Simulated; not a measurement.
# How long does r²SCAN take for NaTb2Sc2FeO9?

The system is a crystal of composition NaTb2Sc2FeO9. A run at the r²SCAN level (15 atoms, 6×6×4 k mesh) needed 8.9 min, on 1 thread of an Intel Xeon 6975P-C (Granite Rapids). Every run below took under ten minutes.

Cell: 15 atoms, space group P3m1, edges of 3.518, 3.518 and 17.936 Å, angles of 90°, 90° and 120°, 12.81 Å³ per atom. Single point with forces, stress and populations, run with an electronic-structure code. Settings: plane waves to 420 eV with PAW; a 6×6×1 k mesh; spin-polarised. PBE took 4.0 min on 1 thread of an Intel Xeon 6975P-C (Granite Rapids). Result: no gap, pressure −0.2 GPa, net moment 18.77 μB.

Another cell: 15 atoms, space group P3m1, edges of 5.516, 5.516 and 7.152 Å, angles of 90°, 90° and 120°, 12.56 Å³ per atom. Single point with forces, stress and populations, run with an electronic-structure code. Settings: plane waves to 500 eV with PAW; a 6×6×4 k mesh; spin-polarised. r²SCAN took 8.9 min on 1 thread of an Intel Xeon 6975P-C (Granite Rapids). Result: no gap, pressure −3.6 GPa, net moment 15.00 μB.

The r²SCAN run was launched with `dft run input.yaml --threads 1 --pin off --max-ram 2816MiB --backend cpu --events-out ev --progress --plain --runs-dir out`.

Times are wall-clock times, each measured once on a host shared with other jobs, which makes it rough. The times of the program are those of a development build of December 2026. With spin, its times can include a search for a lower state. Some runs may not have reached the lowest state. Results belong to these settings; their convergence is not shown here.
